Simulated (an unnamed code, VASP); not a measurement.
# K2BaH4 at 2 levels of theory: results, times and hardware

The system is a crystal of composition K2BaH4. A relaxation of cell and atoms at the r²SCAN+rVV10 level (7 atoms, 6×6×6 k mesh) took 81 s in the unnamed code, on 4 threads of an Arm Neoverse V1.

Starting cell: 7 atoms, space group I-4, edges of 7.721 Å, angles of 133.1°, 133.1° and 68.5°, 34.43 Å³ per atom. Relaxation of cell and atoms, computed with the unnamed code. Further output: fields on a grid. Settings: plane waves to 500 eV with PAW; a 6×6×6 k mesh; no spin polarisation. r²SCAN+rVV10 took 81 s on 4 threads of an Arm Neoverse V1. Result: relaxed volume 34.83 Å³/atom, gap 3.20 eV.

The cell is the same as at the start above. Single point with forces, stress and fields on a grid, run with VASP 6.6.1. Settings: plane waves to 500 eV with PAW (Ba_sv, H, K_sv); a 6×6×6 k mesh; no spin polarisation; PBEsol with 1 MPI rank on an AMD EPYC (Zen 5). Result: gap 2.88 eV, pressure 0.1 GPa, largest force 0.032 eV/Å.

The r²SCAN+rVV10 run was launched with `dft run input.yaml --threads 4 --pin off --max-ram 4608MiB --backend cpu --events-out ev --progress --plain --runs-dir out`.

Times are wall-clock times, each measured once on a host shared with other jobs, which makes it rough. The unnamed code was a development build of December 2026, and later builds may differ in speed. Gaps are read on the k mesh, which can miss the band edges. The results hold for the settings shown, and need not be converged.
